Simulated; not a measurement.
# The cost of calculations on CH5AlB2

CH5AlB2 has 9 atoms, and is taken here as neutral and with spin multiplicity 1. A run at the CCSD(T)/def2-TZVPP level (205 basis functions) took 39 s, on 2 threads of an Intel Xeon Platinum 8259CL (Cascade Lake). Every run below took under a minute.

Neighbour distances include: Al–C 2.34 Å, Al–B 2.41 to 2.44 Å, B–C 1.42 Å, B–B 1.62 Å. Single points, run with an electronic-structure code. Settings: def2-TZVPP (205 functions). Each one ran with 2 threads of an Intel Xeon Platinum 8259CL (Cascade Lake).

| Method | Energy (hartree) | Correlation energy (hartree) | HOMO–LUMO gap (eV) | Wall time | Notes |
| --- | --- | --- | --- | --- | --- |
| PBE-D4 | −332.94056 | – | – | 3.1 s |  |
| r²SCAN-D4 | −333.12378 | – | – | 4.6 s |  |
| B3LYP-D4 | −333.25773 | – | – | 3.7 s |  |
| PBE0-D4 | −332.97918 | – | 4.48 | 3.7 s |  |
| ωB97M-V | −333.14337 | – | – | 9.0 s |  |
| CCSD(T) | −332.53919 | −0.52515 | – | 39 s | 8 frozen orbitals |

With matching settings and hardware, r²SCAN-D4 took about 1.5 times as long as PBE-D4, ωB97M-V about 2.9 times and CCSD(T) about 13 times.

The CCSD(T) run was launched with `dft run in.yaml --threads 2 --pin off --events-out ev --progress --plain --max-ram 4352MiB`.

Times are wall-clock times, each measured once on a shared host, where other jobs can slow it. The program was a development build of December 2026, and later builds may differ in speed. Unless noted, its times include a search for a lower state from other starts. The results hold for the settings shown, and need not be converged.
